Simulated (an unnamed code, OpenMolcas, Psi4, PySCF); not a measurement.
# The cost of calculations on BNH3O

BNH3O (SMILES N[B]O) has 6 atoms, and is taken here as neutral and with spin multiplicity 2. A run at the CCSD(T)/def2-QZVPP level (261 basis functions) needed 14 s in the unnamed code, on one NVIDIA H100 GPU and 2 threads of an AMD EPYC 7R13 (Zen 3).

Neighbour distances: B–O 1.36 Å, B–N 1.39 Å, O–H 0.96 Å, N–H 1.00 to 1.01 Å. Single points, computed with the unnamed code. Settings: unrestricted.

| Method | Basis | Energy (hartree) | Correlation energy (hartree) | Dipole (D) | Wall time | Hardware | Notes |
| --- | --- | --- | --- | --- | --- | --- | --- |
| PBE-D4 | def2-TZVPP (135 functions) | −156.53460 | – | 0.51 | 1.4 s | 2 threads, AMD EPYC 7R13 (Zen 3) | also forces |
| r²SCAN-D4 | def2-TZVPP (135 functions) | −156.63897 | – | 0.49 | 2.3 s | 2 threads, AMD EPYC 7R13 (Zen 3) | also forces |
| B3LYP-D4 | def2-TZVPP (135 functions) | −156.73196 | – | 0.48 | 1.6 s | 2 threads, AMD EPYC 7R13 (Zen 3) | also forces |
| PBE0-D4 | def2-TZVPP (135 functions) | −156.54271 | – | – | 1.4 s | 2 threads, AMD EPYC 7R13 (Zen 3) |  |
| ωB97M-V | def2-TZVPP (135 functions) | −156.66017 | – | 0.49 | 4.8 s | 2 threads, AMD EPYC 7R13 (Zen 3) | also forces |
| B2PLYP | def2-TZVPP (135 functions) | −156.60344 | – | – | 2.3 s | 2 threads, AMD EPYC 7R13 (Zen 3) | 3 frozen orbitals |
| CCSD(T) | def2-TZVPP (135 functions) | −156.41490 | −0.56366 | – | 6.5 s | 1 × NVIDIA H100 + 2 threads, AMD EPYC 7R13 (Zen 3) | 3 frozen orbitals |
| CCSD(T) | def2-QZVPP (261 functions) | −156.46029 | −0.60126 | – | 14 s | 1 × NVIDIA H100 + 2 threads, AMD EPYC 7R13 (Zen 3) | 3 frozen orbitals |

No ratio to PBE-D4/def2-TZVPP is drawn for the higher levels, because of different hardware or settings or searches for a lower state.

Neighbour distances: B–O 1.36 Å, B–N 1.39 Å, O–H 0.96 Å, N–H 1.00 to 1.01 Å. Single points, run with Psi4 1.11. Settings: unrestricted.

| Method | Basis | Energy (hartree) | Correlation energy (hartree) | Dipole (D) | Hardware | Notes |
| --- | --- | --- | --- | --- | --- | --- |
| BP86 | def2-SVP (57 functions) | −156.52845 | – | 0.56 | 1 thread, Intel Xeon Platinum 8175M (Skylake) |  |
| ωB97M-V | aug-cc-pVDZ (96 functions) | −156.61592 | – | 0.49 | 1 thread, Intel Xeon Platinum 8259CL (Cascade Lake) |  |
| B2PLYP | aug-cc-pVDZ (96 functions) | −156.53252 | – | – | 1 thread, Intel Xeon Platinum 8259CL (Cascade Lake) | 3 frozen orbitals |
| MP2 | def2-SVP (57 functions) | −156.08162 | −0.41993 | – | 1 thread, Intel Xeon 6975P-C (Granite Rapids) | 3 frozen orbitals |

The geometry is the same as just above. Single points, run with PySCF 2.14.0.

| Method | Basis | Energy (hartree) | Correlation energy (hartree) | Dipole (D) | Hardware | Notes |
| --- | --- | --- | --- | --- | --- | --- |
| r²SCAN | cc-pVTZ (132 functions) | −156.63181 | – | 0.49 | 1 thread, AMD EPYC 7R43 (Zen 3) | unrestricted |
| LRC-wPBE | 6-311++G** (90 functions) | −156.56847 | – | 0.49 | 1 thread, AMD EPYC 9R45 (Zen 5) | restricted open-shell; density fitting with aug-cc-pvtz-jkfit; Cartesian functions |
| MP2 | def2-TZVPPD (165 functions) | −156.38308 | −0.53082 | – | 1 thread, AMD EPYC 9R45 (Zen 5) | 3 frozen orbitals; unrestricted; also forces |
| CISD | 6-311G (48 functions) | −156.04237 | −0.28122 | – | 1 thread, AMD EPYC 9R45 (Zen 5) | 3 frozen orbitals; unrestricted; Cartesian functions; also forces |

No ratio to r²SCAN/cc-pVTZ is drawn for LRC-wPBE/6-311++G**, MP2/def2-TZVPPD or CISD/6-311G, since the runs differ in hardware and settings.

The geometry is the same as just above. Single points, run with OpenMolcas 26.06.

| Method | Basis | Energy (hartree) | Dipole (D) | Hardware | Notes |
| --- | --- | --- | --- | --- | --- |
| BP86 | def2-SVP (57 functions) | −156.52845 | 0.56 | 1 thread, Arm Neoverse V1 | unrestricted; also forces |
| HF | def2-SVP (57 functions) | −155.66168 | 0.57 | 1 thread, Arm Neoverse V1 | unrestricted; also forces |
| PBE0 | def2-SVP (57 functions) | −156.35398 | 0.52 | 1 thread, Arm Neoverse V1 | unrestricted; also forces |
| CCSD | MIDI (33 functions) | −155.12965 | – | 1 thread, Arm Neoverse V2 | 3 frozen orbitals; restricted open-shell |

With matching settings and hardware, PBE0/def2-SVP took about as long as BP86/def2-SVP. No ratio to BP86/def2-SVP is drawn for CCSD/MIDI, since the runs differ in hardware and settings.

The CCSD(T)/def2-QZVPP run was launched with `dft run in.yaml --threads 2 --pin off --events-out ev --progress --plain --max-ram 32768MiB --backend cuda --devices 0, --max-vram 18GiB`.

Each time is the wall time of a single run on a host shared with other jobs, which makes it rough. Other jobs may have used the GPU too. The times of the unnamed code are those of a development build of December 2026. Unless noted, its times include a search for a lower state from other starts. The results hold for the settings shown, and need not be converged.
